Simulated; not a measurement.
# The cost of calculations on ZrNH3OCl2

ZrNH3OCl2 has 8 atoms, and is taken here with a charge of +1 and with spin multiplicity 2. A run at the CCSD(T)/def2-TZVPP level (244 basis functions) finished in 21 s, on one NVIDIA H100 GPU and 2 threads of an AMD EPYC 7R13 (Zen 3). Every run below took under a minute.

Neighbour distances include: Zr–Cl 2.36 Å, Zr–O 1.90 Å, Zr–N 2.01 Å, O–H 0.95 Å. Single points, computed with an electronic-structure code. Settings: unrestricted; core potential.

| Method | Basis | Energy (hartree) | Correlation energy (hartree) | Wall time | Hardware | Notes |
| --- | --- | --- | --- | --- | --- | --- |
| PBE-D4 | def2-TZVPP (244 functions) | −1098.75939 | – | 27 s | 2 threads, AMD EPYC 7R13 (Zen 3) |  |
| r²SCAN-D4 | def2-TZVPP (244 functions) | −1099.15805 | – | 37 s | 2 threads, AMD EPYC 7R13 (Zen 3) |  |
| B3LYP-D4 | def2-TZVPP (244 functions) | −1099.30902 | – | 25 s | 2 threads, AMD EPYC 7R13 (Zen 3) |  |
| PBE0-D4 | def2-TZVPP (244 functions) | −1098.79299 | – | 23 s | 2 threads, AMD EPYC 7R13 (Zen 3) |  |
| ωB97M-V | def2-TZVPP (244 functions) | −1099.06512 | – | 38 s | 2 threads, AMD EPYC 7R13 (Zen 3) |  |
| B2PLYP | def2-TZVPP (244 functions) | −1098.81131 | – | 24 s | 2 threads, AMD EPYC 7R13 (Zen 3) | 12 frozen orbitals |
| MP2 | def2-QZVPP (425 functions) | −1097.93156 | −1.25012 | 11 s | 1 × NVIDIA H100 + 2 threads, AMD EPYC 7R13 (Zen 3) | 12 frozen orbitals |
| CCSD(T) | def2-TZVPP (244 functions) | −1097.86648 | −1.22125 | 21 s | 1 × NVIDIA H100 + 2 threads, AMD EPYC 7R13 (Zen 3) | 12 frozen orbitals |

No ratio to PBE-D4/def2-TZVPP is drawn for the higher levels, because of different hardware or settings or searches for a lower state.

The CCSD(T)/def2-TZVPP run was launched with `dft run in.yaml --threads 2 --pin off --events-out ev --progress --plain --max-ram 32768MiB --backend cuda --devices 0, --max-vram 18GiB`.

Each time is the wall time of a single run on a host shared with other jobs, which makes it rough. Other jobs may have used the GPU too. The program was a development build of December 2026, and later builds may differ in speed. Unless noted, its times include a search for a lower state from other starts. The results hold for the settings shown, and need not be converged.
